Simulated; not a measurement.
# How long does r²SCAN take for B2SiH4F?

B2SiH4F (SMILES B[Si](B)F) has 8 atoms, and is taken here as neutral and with spin multiplicity 2. A run at the r²SCAN-D4/def2-SVP level (80 basis functions) needed 3.9 s, on 1 thread of an Arm Neoverse V1. Every run below took under ten seconds.

Neighbour distances: Si–F 1.65 Å, B–Si 1.91 Å, B–H 1.17 Å. Single points, computed with an electronic-structure code. Settings: unrestricted. Hardware for each run: 1 thread of an Arm Neoverse V1.

| Method | Basis | Energy (hartree) | Wall time | Notes |
| --- | --- | --- | --- | --- |
| r²SCAN-D4 | def2-SVP (80 functions) | −441.07156 | 3.9 s | no search from other starts |
| HF | STO-3G (28 functions) | −434.64054 | 0.20 s |  |

No ratio is drawn from the two times, since the runs differ in settings.

The r²SCAN-D4/def2-SVP run was launched with `dft run input.yaml --threads 1 --pin off --max-ram 2610MiB --events-out events.jsonl --progress --plain --runs-dir runs`.

Each time is the wall time of a single run on a host shared with other jobs, which makes it rough. The times of the program are those of a development build of December 2026. Unless noted, its times include a search for a lower state from other starts. The results hold for the settings shown, and need not be converged.
